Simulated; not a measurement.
What RPBE and B3LYP5 cost for C6H3FSi

C6H3FSi (SMILES C#C[Si](F)(C#C)C#C) has 11 atoms, and is taken here as neutral and with spin multiplicity 3, which need not be its ground state. A run at the B3LYP5/x2c-TZVPPall level (301 basis functions) took 26 s, on 4 threads of an AMD EPYC 9R45 (Zen 5).

Neighbour distances: Si–F 1.59 Å, Si–C 1.81 Å, C–C 1.21 Å, C–H 1.07 Å. Single point, run with an electronic-structure code. Settings: cc-pVTZ-DK (286 functions); restricted open-shell; scalar-relativistic. RPBE-D4 took 50 s on 4 threads of an AMD EPYC 9R45 (Zen 5). Result: energy −620.42223 hartree.

Another geometry was used too. Neighbour distances: Si–F 1.63 Å, Si–C 1.64 to 1.91 Å, C–C 1.25 to 1.42 Å, C–H 0.98 to 1.12 Å. The geometry need not be a minimum. Single point, computed with an electronic-structure code. Settings: x2c-TZVPPall (301 functions); restricted open-shell; density fitting; scalar-relativistic. B3LYP5 took 26 s on 4 threads of an AMD EPYC 9R45 (Zen 5). Result: energy −620.16667 hartree.

The B3LYP5/x2c-TZVPPall run was launched with:
    dft run in.yaml --threads 4 --pin off --events-out ev --progress --plain --max-ram 11315MiB

Each time is the wall time of a single run on a shared host, where other jobs can slow it. The times of the program are those of a development build of December 2026. Unless noted, its times include a search for a lower state from other starts. The results hold for the settings shown, and need not be converged.
